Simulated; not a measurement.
# LiH8O4 at 3 levels of theory: results, times and hardware

LiH8O4 has 13 atoms, and is taken here as neutral and with spin multiplicity 2. A run at the PBE0-D4/def2-TZVP level (186 basis functions) needed 3.1 s, on 4 threads of an Arm Neoverse V1, building on an earlier run. Every run below took under ten seconds.

Neighbour distances: Li–O 1.93 Å, O–H 0.97 Å. Single points, computed with an electronic-structure code. Settings: def2-TZVP (186 functions); unrestricted; no search from other starts; started from an earlier run. Hardware for each run: 4 threads of an Arm Neoverse V1.

| Method | Energy (hartree) | Wall time |
| --- | --- | --- |
| PBE-D4 | −313.06186 | 2.2 s |
| r²SCAN-D4 | −313.24304 | 5.5 s |
| PBE0-D4 | −313.06086 | 3.1 s |

No ratio to PBE-D4 is drawn for r²SCAN-D4 or PBE0-D4, because of a start from an earlier run.

The PBE0-D4 run was launched with `dft run in.yaml --threads 4 --pin off --events-out ev --progress --plain --max-ram 3916MiB`.

Times are wall-clock times, each measured once on a host shared with other jobs, which makes it rough. The times of the program are those of a development build of December 2026. The results hold for the settings shown, and need not be converged.
